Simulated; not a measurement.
# The cost of calculations on Zn2Te

Zn2Te has 3 atoms, and is taken here as neutral and with spin multiplicity 3, which need not be its ground state. A run at the RPA@PBE/def2-TZVP level (146 basis functions) took 5.5 s, on 4 threads of an Arm Neoverse V1, building on an earlier run. Every run below took under a minute.

Neighbour distances: Zn–Te 2.63 Å. Single points, run with an electronic-structure code. Settings: unrestricted; no search from other starts. Each run used 4 threads of an Arm Neoverse V1.

| Method | Basis | Energy (hartree) | Correlation energy (hartree) | Wall time | Notes |
| --- | --- | --- | --- | --- | --- |
| LDA | def2-TZVP (146 functions) | −3820.66250 | – | 1.4 s | core potential; started from an earlier run |
| PBE-D4 | def2-TZVP (146 functions) | −3826.30158 | – | 2.5 s | core potential; started from an earlier run |
| B97M-V | def2-TZVP (146 functions) | −3826.10100 | – | 11 s | core potential; started from an earlier run |
| r²SCAN-D4 | def2-TZVP (146 functions) | −3826.91018 | – | 6.0 s | core potential; started from an earlier run |
| HF | STO-3G (63 functions) | −10062.12707 | – | 10 s |  |
| HSE06-D4 | def2-TZVP (146 functions) | −3826.34881 | – | 4.5 s | core potential; started from an earlier run |
| PBE0-D4 | def2-TZVP (146 functions) | −3826.35304 | – | 4.6 s | core potential; started from an earlier run |
| r²SCANh-D4 | def2-TZVP (146 functions) | −3826.86881 | – | 9.0 s | core potential; started from an earlier run |
| PBE-QIDH | def2-TZVP (146 functions) | −3825.62549 | – | 6.5 s | 22 frozen orbitals; core potential; started from an earlier run |
| MP2 | def2-TZVP (146 functions) | −3823.90277 | −1.24656 | 3.1 s | 22 frozen orbitals; core potential; started from an earlier run |
| RPA@PBE | def2-TZVP (146 functions) | −3824.13963 | −1.57348 | 5.5 s | 22 frozen orbitals; core potential; started from an earlier run |

No ratio to PBE-D4/def2-TZVP is drawn for the higher levels, because of a start from an earlier run. ⟨S²⟩ of the unrestricted determinant reaches 4.02, against 2.00 for a pure spin state.

The RPA@PBE/def2-TZVP run was launched with `dft run in.yaml --threads 4 --pin off --events-out ev --progress --plain --max-ram 3916MiB`.

Each time is the wall time of a single run on a shared host, where other jobs can slow it. The times of the program are those of a development build of December 2026. Results belong to these settings; their convergence is not shown here.
